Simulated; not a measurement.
# Timings for LiAl3: PBE, CCSD(T) and more

LiAl3 has 4 atoms, and is taken here as neutral and with spin multiplicity 3, which need not be its ground state. A run at the CCSD(T)/def2-TZVPP level (145 basis functions) took 12 s, on 4 threads of an Arm Neoverse V2, building on an earlier run. Every run below took under a minute.

Neighbour distances: Al–Al 2.51 to 2.70 Å, Li–Al 2.76 to 2.93 Å. Single points, computed with an electronic-structure code. Settings: unrestricted. Each one ran with 4 threads of an Arm Neoverse V2.

| Method | Basis | Energy (hartree) | Correlation energy (hartree) | Wall time | Notes |
| --- | --- | --- | --- | --- | --- |
| PBE-D4 | def2-TZVP (125 functions) | −734.36521 | – | 1.7 s | no search from other starts; started from an earlier run |
| revPBE-D4 | def2-TZVP (125 functions) | −734.63897 | – | 1.8 s | no search from other starts; started from an earlier run |
| B97M-V | def2-TZVP (125 functions) | −734.62456 | – | 6.0 s | no search from other starts; started from an earlier run |
| r²SCAN-D4 | def2-TZVP (125 functions) | −734.69460 | – | 8.5 s | no search from other starts; started from an earlier run |
| HF | STO-3G (32 functions) | −724.23860 | – | 0.15 s | no search from other starts |
| B3LYP-D4 | def2-TZVP (125 functions) | −734.84281 | – | 2.8 s | no search from other starts; started from an earlier run |
| PBE0-D4 | def2-TZVP (125 functions) | −734.42639 | – | 6.0 s | started from an earlier run |
| ωB97X-V | def2-TZVP (125 functions) | −734.62188 | – | 16 s | no search from other starts; started from an earlier run |
| MP2 | def2-TZVP (125 functions) | −733.39003 | −0.23062 | 1.1 s | 15 frozen orbitals; no search from other starts; started from an earlier run |
| RPA@PBE | def2-TZVP (125 functions) | −733.58632 | −0.46359 | 2.3 s | 15 frozen orbitals; no search from other starts; started from an earlier run |
| CCSD(T) | def2-TZVPP (145 functions) | −733.44484 | −0.28504 | 12 s | 15 frozen orbitals; no search from other starts; started from an earlier run |

No ratio to PBE-D4/def2-TZVP is drawn for the higher levels, because of different settings or a start from an earlier run. ⟨S²⟩ of the unrestricted determinant reaches 2.21, against 2.00 for a pure spin state. The T1 diagnostic reaches 0.048, so coupled cluster is less dependable here than usual.

The CCSD(T)/def2-TZVPP run was launched with `dft run in.yaml --threads 4 --pin off --events-out ev --progress --plain --max-ram 3916MiB`.

Each time is the wall time of a single run on a host shared with other jobs, which makes it rough. The times of the program are those of a development build of December 2026. Unless noted, its times include a search for a lower state from other starts. Results belong to these settings; their convergence is not shown here.
